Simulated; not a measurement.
# How long does MP2 take for C2H10InNO2Si?

C2H10InNO2Si has 17 atoms, and is taken here with a charge of +1 and with spin multiplicity 2. A run at the MP2/def2-QZVPP level (737 basis functions) took 11 s, on one NVIDIA H100 GPU and 2 threads of an AMD EPYC 7R13 (Zen 3). Every run below took under a minute.

Neighbour distances include: In–O 1.97 to 1.98 Å, In–N 1.99 Å, Si–O 1.62 Å, C–N 1.44 Å. Single points, computed with an electronic-structure code. Settings: unrestricted; core potential. Each one ran with one NVIDIA H100 GPU and 2 threads of an AMD EPYC 7R13 (Zen 3).

| Method | Basis | Energy (hartree) | Correlation energy (hartree) | Wall time | Notes |
| --- | --- | --- | --- | --- | --- |
| PBE-D4 | def2-TZVPP (387 functions) | −766.47084 | – | 9.6 s |  |
| r²SCAN-D4 | def2-TZVPP (387 functions) | −766.84549 | – | 9.0 s |  |
| B3LYP-D4 | def2-TZVPP (387 functions) | −767.06216 | – | 7.0 s |  |
| PBE0-D4 | def2-TZVPP (387 functions) | −766.50671 | – | 6.0 s |  |
| ωB97M-V | def2-TZVPP (387 functions) | −766.75111 | – | 8.0 s |  |
| B2PLYP | def2-TZVPP (387 functions) | −766.39516 | – | 12 s | 14 frozen orbitals |
| MP2 | def2-TZVPP (387 functions) | −765.21190 | −1.40155 | 4.5 s | 14 frozen orbitals |
| MP2 | def2-QZVPP (737 functions) | −765.50957 | −1.67347 | 11 s | 14 frozen orbitals |

No ratio to PBE-D4/def2-TZVPP is drawn for the higher levels, because of different settings or searches for a lower state.

The MP2/def2-QZVPP run was launched with `dft run in.yaml --threads 2 --pin off --events-out ev --progress --plain --max-ram 22528MiB --backend cuda --devices 0, --max-vram 18GiB`.

Each time is the wall time of a single run on a host shared with other jobs, which makes it rough. Other jobs may have used the GPU too. The program was a development build of December 2026, and later builds may differ in speed. Unless noted, its times include a search for a lower state from other starts. Results belong to these settings; their convergence is not shown here.
